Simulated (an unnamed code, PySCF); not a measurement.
# C4H7F3O at 3 levels of theory: results, times and hardware

C4H7F3O (SMILES CC(F)OCC(F)F) has 15 atoms, and is taken here as neutral and with spin multiplicity 1.

Neighbour distances: C–F 1.35 to 1.39 Å, C–O 1.38 to 1.41 Å, C–C 1.52 to 1.53 Å, C–H 1.08 to 1.10 Å. Single points, run with the unnamed code. Each run used 4 threads of an Arm Neoverse V1.
- r²SCAN-D4 (def2-SVP, 147 functions; no search from other starts): 2.4 s; energy −530.72457 hartree
- HF (STO-3G, 47 functions): 0.20 s; energy −521.65806 hartree

No cost ratio is given, since the runs differ in settings.

Another geometry was used too. Neighbour distances: C–F 1.35 to 1.39 Å, C–O 1.38 to 1.41 Å, C–C 1.52 to 1.53 Å, C–H 1.09 to 1.10 Å. NMR calculation, run with PySCF 2.14.0 (with in-house routines). Settings: pcSseg-1 (171 functions); density fitting; BHandHLYP. Result: mean C shielding 102.8 ppm, mean H shielding 28.39 ppm, HOMO–LUMO gap 12.53 eV.

The r²SCAN-D4/def2-SVP run was launched with `dft run input.yaml --threads 4 --pin off --max-ram 7830MiB --events-out events.jsonl --progress --plain --runs-dir runs`.

Times are wall-clock times, each measured once on a host shared with other jobs, which makes it rough. The times of the unnamed code are those of a development build of December 2026. Unless noted, its times include a search for a lower state from other starts. The results hold for the settings shown, and need not be converged.
